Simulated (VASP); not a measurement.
CrRh3: results and run times by method

The system is a crystal of composition CrRh3. A relaxation of cell and atoms at the r²SCAN level (4 atoms, 12×12×12 k mesh) finished in 34 min in VASP, with 1 MPI rank on an Intel Xeon.

Starting cell: 4 atoms, space group Pm-3m, edges of 3.791 Å, angles of 90°, 13.62 Å³ per atom. Relaxations of cell and atoms, run with VASP 6.6.1. Further output: populations. Settings: spin-polarised.

Method  Basis                       k mesh    Relaxed volume (Å³/atom)  Gap (eV)  Net moment (μB)  Wall time  Hardware
LDA     PAW (Cr_pv, Rh_pv), 500 eV  6×6×6     12.74                     none      0.00             4.6 min    1 MPI rank, AMD EPYC (Zen 5)
PBEsol  PAW (Cr_pv, Rh_pv), 500 eV  6×6×6     12.99                     none      0.00             4.3 min    1 MPI rank, Intel Xeon
r²SCAN  PAW (Cr_pv, Rh_pv), 550 eV  12×12×12  13.63                     none      1.77             34 min     1 MPI rank, Intel Xeon

No ratio to LDA is drawn for r²SCAN, since the runs differ in hardware and settings. The time of r²SCAN includes a first relaxation with PBE, which took 3.0 min.

Each step of the r²SCAN run was launched with:
    mpirun -np 1 vasp_std > vasp.out

Each time is the wall time of a single run on a shared host, where other jobs can slow it. Some runs may not have reached the lowest state. The results hold for the settings shown, and need not be converged.
